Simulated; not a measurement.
# GaH6O3: results and run times by method

GaH6O3 has 10 atoms, and is taken here as neutral and with spin multiplicity 2. A geometry optimisation at the B3LYP-D4/def2-TZVPP level (225 basis functions) needed 76 s, on 4 threads of an Intel Xeon Platinum 8488C (Sapphire Rapids). Every run below took under five minutes.

Neighbour distances at the start: Ga–O 1.91 to 2.12 Å, Ga–H 1.61 Å, O–H 0.97 to 1.05 Å. No bond of normal length joins GaH4O2 and H2O, which come within 1.50 Å. Geometry optimisations, computed with an electronic-structure code. Settings: unrestricted.

| Method | Basis | Energy (hartree) | Dipole (D) | Wall time | Hardware |
| --- | --- | --- | --- | --- | --- |
| PBE-D4 | def2-SVP (104 functions) | −2153.20009 | 2.09 | 19 s | 4 threads, Intel Xeon at 2.5 GHz (Skylake/Cascade Lake) |
| r²SCAN-D4 | def2-TZVPP (225 functions) | −2154.14933 | 2.06 | 67 s | 4 threads, Intel Xeon Platinum 8488C (Sapphire Rapids) |
| HF | def2-SVP (104 functions) | −2150.92706 | 2.18 | 55 s | 4 threads, Intel Xeon at 2.5 GHz (Skylake/Cascade Lake) |
| B3LYP-D4 | def2-TZVPP (225 functions) | −2154.33570 | 1.88 | 76 s | 4 threads, Intel Xeon Platinum 8488C (Sapphire Rapids) |
| PBE0-D4 | def2-TZVPP (225 functions) | −2153.77484 | 2.00 | 91 s | 4 threads, Intel Xeon Platinum 8259CL (Cascade Lake) |

No ratio to PBE-D4/def2-SVP is drawn for r²SCAN-D4/def2-TZVPP, B3LYP-D4/def2-TZVPP or PBE0-D4/def2-TZVPP, since the runs differ in hardware and settings.

The B3LYP-D4/def2-TZVPP run was launched with `dft run input.yaml --threads 4 --pin off --max-ram 10240MiB --backend cpu --events-out ev --progress --plain --runs-dir out`.

Each time is the wall time of a single run on a host shared with other jobs, which makes it rough. The times of the program are those of a development build of December 2026. Unless noted, its times include a search for a lower state from other starts. Results belong to these settings; their convergence is not shown here.
